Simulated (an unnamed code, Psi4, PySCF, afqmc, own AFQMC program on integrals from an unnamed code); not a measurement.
# N2H at 21 levels of theory: results, times and hardware

N2H (SMILES [N]=N) has 3 atoms, and is taken here as neutral and with spin multiplicity 4, which need not be its ground state. A run at the CCSD(T)/def2-TZVPPD level (91 basis functions) needed 16 s in the unnamed code, on 1 thread of an Arm Neoverse V1.

Neighbour distances: N–N 1.16 Å, N–H 1.06 Å. Single points, run with the unnamed code. Settings: unrestricted.

| Method | Basis | Energy (hartree) | Correlation energy (hartree) | Wall time | Hardware | Notes |
| --- | --- | --- | --- | --- | --- | --- |
| PBE | def2-TZVPPD (91 functions) | −109.73251 | – | 5.7 s | 1 thread, Arm Neoverse V1 |  |
| SVWN5 | def2-TZVPPD (91 functions) | −108.96038 | – | 2.9 s | 1 thread, Arm Neoverse V1 |  |
| r²SCAN | def2-TZVPPD (91 functions) | −109.80183 | – | 13 s | 1 thread, Arm Neoverse V1 |  |
| HF | def2-TZVPPD (91 functions) | −109.30240 | – | 3.3 s | 1 thread, Arm Neoverse V1 |  |
| B3LYP | def2-TZVPPD (91 functions) | −109.85643 | – | 5.7 s | 1 thread, Arm Neoverse V1 |  |
| PBE0 | def2-TZVPPD (91 functions) | −109.73191 | – | 5.7 s | 1 thread, Arm Neoverse V1 |  |
| ωB97M-V | def2-TZVPPD (91 functions) | −109.81354 | – | 52 s | 1 thread, Arm Neoverse V1 |  |
| PBE-QIDH | def2-TZVPPD (91 functions) | −109.70322 | – | 11 s | 1 thread, Arm Neoverse V1 | 2 frozen orbitals |
| MP2 | def2-TZVPPD (91 functions) | −109.59527 | −0.29287 | 3.6 s | 1 thread, Arm Neoverse V1 | 2 frozen orbitals |
| RPA@PBE | def2-TZVPPD (91 functions) | −109.81426 | −0.56067 | 12 s | 1 thread, Arm Neoverse V1 | 2 frozen orbitals |
| CCSD(T) | def2-TZVPPD (91 functions) | −109.63393 | −0.33153 | 16 s | 1 thread, Arm Neoverse V1 | 2 frozen orbitals |
| CCSDT | STO-3G (11 functions) | −107.85794 | −0.05507 | 0.28 s | 1 thread, Arm Neoverse V2 | 2 frozen orbitals |
| CCSDT(Q) | STO-3G (11 functions) | −107.85796 | −0.05508 | 0.40 s | 1 thread, Arm Neoverse V2 | 2 frozen orbitals |
| CCSDTQ | STO-3G (11 functions) | −107.85796 | −0.05509 | 10 s | 1 thread, Arm Neoverse V2 | 2 frozen orbitals |
| full CI | STO-3G (11 functions) | −107.87322 | – | 0.44 s | 1 thread, Arm Neoverse V2 | 2 frozen orbitals |

No ratio to PBE/def2-TZVPPD is drawn for the higher levels, because of different hardware or settings or searches for a lower state. MP2/def2-TZVPPD gives 88 % of the correlation energy of CCSD(T)/def2-TZVPPD.

Another geometry was used too. Neighbour distances: N–N 1.44 Å, N–H 1.03 Å. The geometry need not be a minimum. Single points, computed with afqmc (an in-house AFQMC program). Settings: cc-pVDZ (33 functions); unrestricted; 11 correlated electrons; integrals made beforehand.

| Method | Energy (hartree) | Hardware | Notes |
| --- | --- | --- | --- |
| AFQMC/HF | −109.60471 | 1 thread, Intel Xeon 6975P-C (Granite Rapids) | phaseless, with the HF trial state; statistical error 1.75 millihartree |
| AFQMC/HF | −109.60708 | 1 × NVIDIA H100 + 2 threads, AMD EPYC 7R13 (Zen 3) | phaseless, with the HF trial state; statistical error 0.90 millihartree |

Neighbour distances: N–N 1.16 Å, N–H 1.06 Å. Single points, run with Psi4 1.11. Settings: def2-TZVPPD (91 functions); unrestricted.

| Method | Energy (hartree) | Correlation energy (hartree) | Dipole (D) | Hardware | Notes |
| --- | --- | --- | --- | --- | --- |
| PBE | −109.73251 | – | 1.04 | 1 thread, AMD EPYC 7R43 (Zen 3) |  |
| M06-L | −109.84208 | – | 0.96 | 1 thread, AMD EPYC 7R43 (Zen 3) |  |
| B3LYP | −109.85643 | – | 1.21 | 1 thread, AMD EPYC 7R43 (Zen 3) |  |
| DSD-PBEP86 | −109.66349 | – | – | 1 thread, AMD EPYC 7R43 (Zen 3) | 2 frozen orbitals; density fitting for correlation |
| MP2 | −109.59326 | −0.30548 | – | 1 thread, AMD EPYC 9R45 (Zen 5) | 2 frozen orbitals |
| MP3 | −109.61429 | −0.32651 | – | 1 thread, AMD EPYC 7R43 (Zen 3) | 2 frozen orbitals |

The geometry is the same as just above. Single points, run with PySCF 2.14.0. Settings: unrestricted.

| Method | Basis | Energy (hartree) | Correlation energy (hartree) | Dipole (D) | Hardware | Notes |
| --- | --- | --- | --- | --- | --- | --- |
| PBE | def2-TZVPPD (91 functions) | −109.73251 | – | 1.04 | 1 thread, Arm Neoverse V2 |  |
| r²SCAN | def2-TZVPPD (91 functions) | −109.80183 | – | 1.07 | 1 thread, Arm Neoverse V2 |  |
| B3LYP | def2-TZVPPD (91 functions) | −109.85643 | – | 1.21 | 1 thread, Arm Neoverse V2 |  |
| B2PLYP | def2-TZVPPD (91 functions) | −109.76807 | – | – | 1 thread, Arm Neoverse V2 | 2 frozen orbitals |
| MP2 | STO-3G (11 functions) | −107.84633 | −0.04750 | – | 1 thread, AMD EPYC 7R43 (Zen 3) | 2 frozen orbitals |
| CISD | STO-3G (11 functions) | −107.86806 | −0.06922 | – | 1 thread, AMD EPYC 7R43 (Zen 3) | 2 frozen orbitals |
| CCSD(T) | def2-TZVPPD (91 functions) | −109.63756 | −0.34978 | – | 1 thread, Arm Neoverse V2 | 2 frozen orbitals |
| CCSDT | STO-3G (11 functions) | −107.87309 | −0.07425 | – | 1 thread, AMD EPYC 7R43 (Zen 3) | 2 frozen orbitals |

The T1 diagnostic reaches 0.077, so coupled cluster is less dependable here than usual.

The CCSD(T)/def2-TZVPPD (unnamed code) run was launched with `dft run input.yaml --threads 1 --pin off --max-ram 3480MiB --events-out events.jsonl --progress --plain --runs-dir runs`.

Times are wall-clock times, each measured once on a shared host, where other jobs can slow it. The unnamed code was a development build of December 2026, and later builds may differ in speed. Unless noted, its times include a search for a lower state from other starts. Results belong to these settings; their convergence is not shown here.
